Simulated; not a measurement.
# How long does B3LYP take for Ge5Si5?

Ge5Si5 has 10 atoms, and is taken here with a charge of −1 and with spin multiplicity 2. A run at the B3LYP-D4/def2-SVP level (250 basis functions) needed 49 s, on 4 threads of an Arm Neoverse V1, building on an earlier run.

Neighbour distances: Ge–Ge 2.51 to 2.94 Å, Ge–Si 2.42 to 2.79 Å, Si–Si 2.45 to 2.55 Å. Single points, run with an electronic-structure code. Settings: def2-SVP (250 functions); unrestricted; no search from other starts. Each one ran with 4 threads of an Arm Neoverse V1.
- PBE-D4 (started from an earlier run): 20 s; energy −11828.74545 hartree
- B3LYP-D4 (started from an earlier run): 49 s; energy −11831.26492 hartree
- PBE0-D4: 56 s; energy −11829.09812 hartree

No ratio to PBE-D4 is drawn for B3LYP-D4 or PBE0-D4, because of different settings or a start from an earlier run. The highest filled level lies above zero in at least one run, where the extra charge is then held only by the finite basis.

The B3LYP-D4 run was launched with `dft run in.yaml --threads 4 --pin off --events-out ev --progress --plain --max-ram 6963MiB`.

Each time is the wall time of a single run on a shared host, where other jobs can slow it. The program was a development build of December 2026, and later builds may differ in speed. The results hold for the settings shown, and need not be converged.
